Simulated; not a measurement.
# Timings for BSi2H5F2: r²SCAN, CCSD(T) and more

BSi2H5F2 (SMILES FB[SiH2][SiH2]F) has 10 atoms, and is taken here as neutral and with spin multiplicity 1. A run at the CCSD(T)/def2-SVP level (103 basis functions) took 4.5 s, on 2 threads of an Intel Xeon 6975P-C (Granite Rapids).

Neighbour distances include: Si–Si 2.36 Å, Si–F 1.64 Å, B–Si 2.03 Å, B–F 1.32 Å. Single points, run with an electronic-structure code. Each one ran with 2 threads of an Intel Xeon 6975P-C (Granite Rapids).

| Method | Basis | Energy (hartree) | Correlation energy (hartree) | Wall time | Notes |
| --- | --- | --- | --- | --- | --- |
| MP2 | def2-TZVPP (247 functions) | −805.39089 | −0.83937 | 3.6 s | 13 frozen orbitals |
| CCSD(T) | def2-SVP (103 functions) | −804.77215 | −0.71337 | 4.5 s | 13 frozen orbitals |

No cost ratio is given, since the runs differ in settings.

Another geometry was used too. Neighbour distances include: Si–Si 2.32 Å, Si–F 1.62 Å, B–Si 1.97 Å, B–F 1.32 Å. Single point, computed with an electronic-structure code. Settings: def2-SVP (103 functions); no search from other starts. r²SCAN-D4 took 0.90 s on 2 threads of an Intel Xeon 6975P-C (Granite Rapids). Result: energy −806.08215 hartree, HOMO–LUMO gap 4.59 eV.

The CCSD(T)/def2-SVP run was launched with `dft run input.yaml --threads 2 --pin off --max-ram 4350MiB --events-out events.jsonl --progress --plain --runs-dir runs`.

Each time is the wall time of a single run on a shared host, where other jobs can slow it. The program was a development build of December 2026, and later builds may differ in speed. Unless noted, its times include a search for a lower state from other starts. The results hold for the settings shown, and need not be converged.
